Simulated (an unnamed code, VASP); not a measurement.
# What PBE cost for FeAgO2

The system is a crystal of composition FeAgO2.

Cell: 8 atoms, space group P6_3/mmc, edges of 3.039, 3.039 and 12.395 Å, angles of 90°, 90° and 120°, 12.39 Å³ per atom. Single points with forces and stress, computed with the unnamed code. Settings: no spin polarisation.

| Method | Basis | k mesh | Gap (eV) | Pressure (GPa) | Largest force (eV/Å) | Wall time | Hardware | Notes |
| --- | --- | --- | --- | --- | --- | --- | --- | --- |
| PBE+U | PAW (an earlier set), 420 eV | 10×10×3 | none | −11.9 | 1.125 | 7.8 s | 2 threads, Intel Xeon Platinum 8375C (Ice Lake) | U = 4 eV on Fe; also fields on a grid |
| PBEsol | PAW, 420 eV | 8×8×2 | none | −20.4 | 1.867 | 2.1 s | 4 threads, Intel Xeon 6975P-C (Granite Rapids) | also populations |

No ratio is drawn from the two times, since the runs differ in hardware and settings. The forces show that the atoms are well away from equilibrium.

Another cell: 8 atoms, space group P6_3/mmc, edges of 3.055, 3.055 and 12.460 Å, angles of 90°, 90° and 60°, 12.59 Å³ per atom. Single point with forces and stress, run with VASP 6.6.1. Settings: plane waves to 520 eV with PAW (Ag, Fe, O); a 7×7×2 shifted k mesh; no spin polarisation. r²SCAN result: no gap, pressure −19.2 GPa, largest force 1.737 eV/Å.

The forces show that the atoms are well away from equilibrium.

The r²SCAN run was launched with `mpirun -np 1 vasp_std > vasp.out`.

Each time is the wall time of a single run on a shared host, where other jobs can slow it. The times of the unnamed code are those of a development build of December 2026. Results belong to these settings; their convergence is not shown here.
